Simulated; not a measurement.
# Timings for InBH4O: PBE, CCSD(T) and more

InBH4O has 7 atoms, and is taken here as neutral and with spin multiplicity 1. A run at the CCSD(T)/def2-TZVPP level (168 basis functions) took 28 s, on 2 threads of an Intel Xeon 6975P-C (Granite Rapids). Every run below took under a minute.

Neighbour distances include: In–B 2.16 Å, B–O 1.62 Å, In–H 1.74 Å, O–H 0.96 to 0.97 Å. Single points, run with an electronic-structure code. Settings: def2-TZVPP (168 functions); core potential. Each one ran with 2 threads of an Intel Xeon 6975P-C (Granite Rapids).
- PBE-D4: 1.7 s; energy −292.42685 hartree
- r²SCAN-D4: 2.5 s; energy −292.55896 hartree
- B3LYP-D4: 2.2 s; energy −292.62942 hartree
- PBE0-D4: 1.8 s; energy −292.42709 hartree, HOMO–LUMO gap 2.52 eV
- ωB97M-V: 6.5 s; energy −292.44008 hartree
- CCSD(T) (6 frozen orbitals): 28 s; energy −291.69898 hartree, correlation energy −0.69970 hartree

On like hardware and at like settings, r²SCAN-D4 took about 1.5 times as long as PBE-D4, ωB97M-V about 3.9 times and CCSD(T) about 17 times.

The CCSD(T) run was launched with `dft run in.yaml --threads 2 --pin off --events-out ev --progress --plain --max-ram 4352MiB`.

Times are wall-clock times, each measured once on a host shared with other jobs, which makes it rough. The times of the program are those of a development build of December 2026. Unless noted, its times include a search for a lower state from other starts. The results hold for the settings shown, and need not be converged.
